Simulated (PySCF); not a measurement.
# Timings for YbH5O4: BLYP and TPSSh

YbH5O4 has 10 atoms, and is taken here with a charge of −1 and with spin multiplicity 1. A run at the TPSSh level (112 basis functions) needed 10 s in PySCF, on 2 threads of an Arm Neoverse V1, building on an earlier run. Every run below took under a minute.

Neighbour distances: Yb–O 2.19 to 2.64 Å, Yb–H 2.47 Å, O–H 0.96 to 1.00 Å. Single points with forces, run with PySCF 2.14.0. Settings: Yb lcecp-0-SVP with ECP60, O def2-SVP, H def2-SVP (112 functions); density fitting; 14 f electrons in the core, outside the multiplicity; started from an earlier run. Each run used 2 threads of an Arm Neoverse V1.

| Method | Energy (hartree) | HOMO–LUMO gap (eV) | Wall time |
| --- | --- | --- | --- |
| BLYP | −336.75966 | 3.51 | 7.6 s |
| TPSSh | −336.82177 | 4.76 | 10 s |

No cost ratio is given, because of a start from an earlier run.

The TPSSh run was launched with `OMP_NUM_THREADS=2 python run.py`.

Each time is the wall time of a single run on a shared host, where other jobs can slow it. The results hold for the settings shown, and need not be converged.
